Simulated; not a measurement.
The cost of calculations on C6HCoO4

C6HCoO4 has 12 atoms, and is taken here as neutral and with spin multiplicity 1. A run at the CCSD(T)/def2-TZVPP level (388 basis functions) finished in 64 s, on one NVIDIA H100 GPU and 2 threads of an AMD EPYC 7R13 (Zen 3), building on an earlier run. Every run below took under five minutes.

Neighbour distances: Co–C 1.78 to 1.90 Å, C–O 1.15 Å, C–C 1.23 Å, C–H 1.08 Å. Single points, computed with an electronic-structure code.

Method     Basis                        Energy (hartree)  Correlation energy (hartree)  HOMO–LUMO gap (eV)  Dipole (D)  Wall time  Hardware                                            Notes
BLYP-D4    def2-TZVP (361 functions)    −1913.20360       –                             3.19                –           3.2 s      1 × NVIDIA H100 + 2 threads, AMD EPYC 7R13 (Zen 3)  no search from other starts; started from an earlier run
PBE-D4     def2-TZVP (361 functions)    −1912.38213       –                             3.22                1.07        3.7 s      1 × NVIDIA H100 + 2 threads, AMD EPYC 7R13 (Zen 3)  no search from other starts; started from an earlier run; also forces
r²SCAN-D4  def2-TZVP (361 functions)    −1912.87892       –                             3.54                –           3.0 s      1 × NVIDIA H100 + 2 threads, AMD EPYC 7R13 (Zen 3)  no search from other starts; started from an earlier run
HF         6-31G (119 functions)        −1907.94094       –                             11.57               –           2.3 s      2 threads, AMD EPYC 7R13 (Zen 3)                    no search from other starts
LC-ωPBE    def2-TZVP (361 functions)    −1912.54648       –                             10.90               –           3.6 s      1 × NVIDIA H100 + 2 threads, AMD EPYC 7R13 (Zen 3)  no search from other starts; started from an earlier run
PBE0-D4    aug-cc-pVDZ (298 functions)  −1912.17496       –                             –                   –           4.2 s      1 × NVIDIA H100 + 2 threads, AMD EPYC 7R13 (Zen 3)
ωB97X-V    def2-TZVP (361 functions)    −1912.78693       –                             10.41               –           6.0 s      1 × NVIDIA H100 + 2 threads, AMD EPYC 7R13 (Zen 3)  no search from other starts; started from an earlier run
MP2        def2-TZVP (361 functions)    −1911.29756       −2.67413                      –                   –           3.7 s      1 × NVIDIA H100 + 2 threads, AMD EPYC 7R13 (Zen 3)  15 frozen orbitals; no search from other starts; started from an earlier run
RPA@PBE    def2-TZVP (361 functions)    −1912.14861       −3.76790                      –                   –           4.4 s      1 × NVIDIA H100 + 2 threads, AMD EPYC 7R13 (Zen 3)  15 frozen orbitals; no search from other starts; started from an earlier run
CCSD(T)    def2-TZVPP (388 functions)   −1911.39966       −2.77420                      –                   –           64 s       1 × NVIDIA H100 + 2 threads, AMD EPYC 7R13 (Zen 3)  15 frozen orbitals; no search from other starts; started from an earlier run

No ratio to PBE-D4/def2-TZVP is drawn for the higher levels, since the runs differ in settings.

The CCSD(T)/def2-TZVPP run was launched with:
    dft run in.yaml --threads 2 --pin off --events-out ev --progress --plain --max-ram 22528MiB --backend cuda --devices 0, --max-vram 18GiB

Each time is the wall time of a single run on a shared host, where other jobs can slow it. Other jobs may have used the GPU too. The program was a development build of December 2026, and later builds may differ in speed. Unless noted, its times include a search for a lower state from other starts. The results hold for the settings shown, and need not be converged.
